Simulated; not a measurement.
# Timings for MgAu4Se4O12Cl4: PBE and r²SCAN

The system is a periodic cell of composition MgAu4Se4O12Cl4. A run at the r²SCAN level (25 atoms, 6×3×3 k mesh) needed 16 min, on 2 threads of an Intel Xeon at 2.5 GHz (Skylake/Cascade Lake).

Cell: 25 atoms, space group P1, edges of 4.808, 10.053 and 11.401 Å, angles of 95.7°, 93.3° and 93.9°, 21.83 Å³ per atom. Single points with forces, stress, populations, fields on a grid and field gradients, computed with an electronic-structure code. Settings: a 6×3×3 k mesh; no spin polarisation. Hardware for each run: 2 threads of an Intel Xeon at 2.5 GHz (Skylake/Cascade Lake).

| Method | Basis | Gap (eV) | Pressure (GPa) | Largest force (eV/Å) | Wall time |
| --- | --- | --- | --- | --- | --- |
| PBE | PAW, 420 eV | 1.01 | −0.8 | 0.385 | 10 min |
| r²SCAN | PAW, 500 eV | 1.14 | −3.7 | 1.190 | 16 min |

No ratio is drawn from the two times, since the runs differ in settings.

The r²SCAN run was launched with `dft run input.yaml --threads 2 --pin off --max-ram 5120MiB --backend cpu --events-out ev --progress --plain --runs-dir out`.

Times are wall-clock times, each measured once on a host shared with other jobs, which makes it rough. The times of the program are those of a development build of December 2026. Gaps are read on the k mesh, which can miss the band edges. Results belong to these settings; their convergence is not shown here.
